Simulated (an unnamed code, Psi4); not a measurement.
CH4O2Zn: results and run times by method

CH4O2Zn (SMILES C[O][Zn][OH]) has 8 atoms, and is taken here as neutral and with spin multiplicity 1. A run at the CCSD(T)/def2-TZVPP level (213 basis functions) finished in 87 s in the unnamed code, on 4 threads of an Arm Neoverse V1.

Neighbour distances: Zn–O 1.76 to 1.77 Å, C–O 1.40 Å, O–H 0.96 Å, C–H 1.10 Å. Single points, run with the unnamed code. Each run used 4 threads of an Arm Neoverse V1.

Method      Basis                       Energy (hartree)  Correlation energy (hartree)  HOMO–LUMO gap (eV)  Dipole (D)  Wall time  Notes
LDA         def2-TZVPP (213 functions)  −1966.11238       –                             4.03                –           0.90 s
revPBE-D4   def2-TZVPP (213 functions)  −1970.28968       –                             4.11                –           1.4 s
B97M-V      def2-TZVPP (213 functions)  −1970.05251       –                             4.53                –           7.5 s
r²SCAN-D4   def2-TZVPP (213 functions)  −1970.34649       –                             4.68                1.64        3.3 s      also forces
HSE06-D4    def2-TZVPP (213 functions)  −1969.98876       –                             5.71                –           2.4 s
PBE0-D4     def2-TZVPP (213 functions)  −1969.99960       –                             6.49                –           2.2 s
r²SCAN0-D4  def2-TZVPP (213 functions)  −1970.27754       –                             6.90                –           3.6 s
PBE-QIDH    def2-TZVPP (213 functions)  −1969.72631       –                             –                   –           3.9 s      12 frozen orbitals
MP2         def2-QZVPP (391 functions)  −1969.12970       −1.25683                      –                   –           13 s       12 frozen orbitals
RPA@PBE     def2-TZVPP (213 functions)  −1969.40925       −1.66788                      –                   –           3.7 s      12 frozen orbitals
CCSD(T)     def2-TZVPP (213 functions)  −1968.99373       −1.17404                      –                   –           87 s       12 frozen orbitals

At the same numerical settings on the same kind of machine, PBE-QIDH/def2-TZVPP took about 2.8 times as long as revPBE-D4/def2-TZVPP, RPA@PBE/def2-TZVPP about 2.7 times and CCSD(T)/def2-TZVPP about 62 times. No ratio to revPBE-D4/def2-TZVPP is drawn for r²SCAN-D4/def2-TZVPP or MP2/def2-QZVPP, since the runs differ in settings.

Neighbour distances: Zn–O 1.76 to 1.77 Å, C–O 1.40 Å, O–H 0.96 Å, C–H 1.10 Å. Single points, run with Psi4 1.11. Settings: density fitting. Hardware for each run: 2 threads of an Intel Xeon Platinum 8488C (Sapphire Rapids).

Method     Basis                       Energy (hartree)  Correlation energy (hartree)  HOMO–LUMO gap (eV)  Dipole (D)  Notes
PBE-D4     def2-TZVPP (213 functions)  −1969.98185       –                             4.08                1.60
r²SCAN-D4  def2-TZVPP (213 functions)  −1970.34679       –                             4.68                1.64
ωB97M-V    def2-TZVPP (213 functions)  −1970.29107       –                             10.53               1.74
MP2        def2-QZVPP (391 functions)  −1969.46532       −1.59259                      –                   –           8 frozen orbitals; density fitting for correlation
CCSD(T)    def2-TZVPP (213 functions)  −1969.29064       −1.47107                      –                   –           8 frozen orbitals; density fitting for correlation

No ratio to PBE-D4/def2-TZVPP is drawn for the higher levels, since the runs differ in settings.

The CCSD(T)/def2-TZVPP (unnamed code) run was launched with:
    dft run in.yaml --threads 4 --pin off --events-out ev --progress --plain --max-ram 10444MiB

Each time is the wall time of a single run on a shared host, where other jobs can slow it. The times of the unnamed code are those of a development build of December 2026. Unless noted, its times include a search for a lower state from other starts. Results belong to these settings; their convergence is not shown here.
